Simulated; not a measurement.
# C2H8KNSn: results and run times by method

C2H8KNSn has 13 atoms, and is taken here as neutral and with spin multiplicity 1. A run at the r²SCAN-D4/def2-SVP level (132 basis functions) took 3.6 s, on 2 threads of an Arm Neoverse V2. Every run below took under ten seconds.

Neighbour distances include: K–Sn 3.22 Å, Sn–N 2.26 Å, K–N 2.59 Å, C–N 1.45 Å. Single points, run with an electronic-structure code. Each run used 2 threads of an Arm Neoverse V2.
- r²SCAN-D4 (def2-SVP, 132 functions; no search from other starts; core potential): 3.6 s; energy −949.79338 hartree
- HF (STO-3G, 63 functions): 0.67 s; energy −6689.58979 hartree

No ratio is drawn from the two times, since the runs differ in settings.

The r²SCAN-D4/def2-SVP run was launched with `dft run input.yaml --threads 2 --pin off --max-ram 4350MiB --events-out events.jsonl --progress --plain --runs-dir runs`.

Each time is the wall time of a single run on a shared host, where other jobs can slow it. The times of the program are those of a development build of December 2026. Unless noted, its times include a search for a lower state from other starts. Results belong to these settings; their convergence is not shown here.
